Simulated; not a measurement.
# How long does CCSD(T) take for SiSO?

SiSO (SMILES [O-]S#[Si]) has 3 atoms, and is taken here with a charge of −1 and with spin multiplicity 2. A run at the CCSD(T)/def2-SVPD level (74 basis functions) needed 60 s, on 1 thread of an AMD EPYC (Zen 3). Every run below took under five minutes.

Neighbour distances: Si–S 2.10 Å, S–O 1.58 Å. Single points, run with an electronic-structure code. Settings: unrestricted. Each run used 1 thread of an AMD EPYC (Zen 3).

| Method | Basis | Energy (hartree) | Correlation energy (hartree) | Wall time | Notes |
| --- | --- | --- | --- | --- | --- |
| MP2 | def2-TZVPPD (139 functions) | −761.84675 | −0.50751 | 3.0 min | 11 frozen orbitals |
| CCSD(T) | def2-SVPD (74 functions) | −761.47254 | −0.46459 | 60 s | 11 frozen orbitals |

No cost ratio is given, since the runs differ in settings. ⟨S²⟩ of the unrestricted determinant reaches 1.23, against 0.75 for a pure spin state. The T1 diagnostic reaches 0.049, so coupled cluster is less dependable here than usual.

Another geometry was used too. Neighbour distances: Si–S 2.15 Å, S–O 1.58 Å. Single point, run with an electronic-structure code. Settings: def2-SVPD (74 functions); unrestricted; no search from other starts. r²SCAN-D4 took 9.1 s on 1 thread of an AMD EPYC (Zen 3). Result: energy −762.54032 hartree.

The CCSD(T)/def2-SVPD run was launched with `dft run input.yaml --threads 1 --pin off --max-ram 2610MiB --events-out events.jsonl --progress --plain --runs-dir runs`.

Each time is the wall time of a single run on a host shared with other jobs, which makes it rough. The program was a development build of December 2026, and later builds may differ in speed. Unless noted, its times include a search for a lower state from other starts. The results hold for the settings shown, and need not be converged.
